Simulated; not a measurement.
# What PBE and CCSDT(Q) cost for BN

BN has 2 atoms, and is taken here with a charge of −1 and with spin multiplicity 2. A run at the CCSDT(Q)/aug-cc-pVDZ level (46 basis functions) needed 2.5 min, on 1 thread of an AMD EPYC. Every run below took under five minutes.

Neighbour distances: B–N 1.41 Å. Single points, computed with an electronic-structure code. Settings: aug-cc-pVDZ (46 functions). Each one ran with 1 thread of an AMD EPYC.

| Method | Energy (hartree) | Correlation energy (hartree) | Wall time | Notes |
| --- | --- | --- | --- | --- |
| PBE | −79.42405 | – | 4.0 s | unrestricted |
| r²SCAN | −79.47459 | – | 8.0 s | unrestricted |
| HF | −79.04503 | – | 5.5 s | unrestricted |
| B3LYP | −79.52326 | – | 4.0 s | unrestricted |
| PBE0 | −79.41332 | – | 2.8 s | unrestricted |
| ωB97M-V | −79.48773 | – | 11 s | unrestricted |
| B2PLYP | −79.42967 | – | 7.5 s | 2 frozen orbitals; unrestricted |
| RPA@PBE | −79.42395 | −0.42526 | 7.0 s | 2 frozen orbitals; unrestricted |
| CCSD(T) | −79.31667 | −0.30094 | 23 s | 2 frozen orbitals; restricted open-shell |
| CCSDT(Q) | −79.31963 | −0.30390 | 2.5 min | 2 frozen orbitals; restricted open-shell |

No ratio to PBE is drawn for the higher levels, because of different settings or searches for a lower state. The highest filled level lies above zero in at least one run, where the extra charge is then held only by the finite basis. CCSDT(Q) lies 2.96 millihartree below CCSD(T). The T1 diagnostic reaches 0.056, so coupled cluster is less dependable here than usual.

The CCSDT(Q) run was launched with `dft run in.yaml --threads 1 --pin off --events-out ev --progress --plain --max-ram 2393MiB`.

Each time is the wall time of a single run on a shared host, where other jobs can slow it. The times of the program are those of a development build of December 2026. Unless noted, its times include a search for a lower state from other starts. The results hold for the settings shown, and need not be converged.
